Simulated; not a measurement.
Timings for Ga16AsP15: PBEsol and HSE06

The system is an interface cell of composition Ga16AsP15. A run at the HSE06 level (32 atoms, 4×4×1 k mesh) needed 39 s, on one NVIDIA GB300 GPU and 8 threads of an Arm Neoverse V2. Every run below took under a minute.

Cell: 32 atoms, edges of 3.846, 3.846 and 43.682 Å, angles of 90°. Single point with forces, populations and analysis of states, computed with an electronic-structure code. Settings: plane waves to 420 eV with PAW; a 4×4×1 k mesh; no spin polarisation. HSE06 took 39 s on one NVIDIA GB300 GPU and 8 threads of an Arm Neoverse V2. Result: gap 2.15 eV, largest force 0.028 eV/Å.

Another structure of this composition, at the start: 32 atoms, edges of 3.846, 3.846 and 43.702 Å, angles of 90°. Relaxation of the atoms and part of the cell, run with an electronic-structure code. Further output: populations. Settings: plane waves to 420 eV with PAW; a 6×6×1 k mesh; no spin polarisation. PBEsol took 7.3 s on one NVIDIA GB300 GPU and 8 threads of an Arm Neoverse V2. Result: gap 1.38 eV.

Times are wall-clock times, each measured once on a shared host, where other jobs can slow it. Other jobs may have used the GPU too. The program was a development build of December 2026, and later builds may differ in speed. Gaps lie between the cell's highest filled and lowest empty level on the k mesh. Results belong to these settings; their convergence is not shown here.
